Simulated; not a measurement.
C4H6BNO2: results and run times by method

C4H6BNO2 (SMILES CC1OBOC1C#N) has 14 atoms, and is taken here as neutral and with spin multiplicity 1. A run at the r²SCAN-D4/def2-SVP level (142 basis functions) took 2.0 s, on 4 threads of an Arm Neoverse V1. Every run below took under ten seconds.

Neighbour distances include: C–O 1.42 Å, C–N 1.14 Å, B–O 1.35 to 1.36 Å, C–C 1.45 to 1.57 Å. Single points, run with an electronic-structure code. Each run used 4 threads of an Arm Neoverse V1.

Method     Basis                     Energy (hartree)  Wall time  Notes
r²SCAN-D4  def2-SVP (142 functions)  −385.64356        2.0 s      no search from other starts
HF         STO-3G (46 functions)     −379.03147        0.20 s

No ratio is drawn from the two times, since the runs differ in settings.

The r²SCAN-D4/def2-SVP run was launched with:
    dft run input.yaml --threads 4 --pin off --max-ram 7830MiB --events-out events.jsonl --progress --plain --runs-dir runs

Times are wall-clock times, each measured once on a shared host, where other jobs can slow it. The times of the program are those of a development build of December 2026. Unless noted, its times include a search for a lower state from other starts. The results hold for the settings shown, and need not be converged.
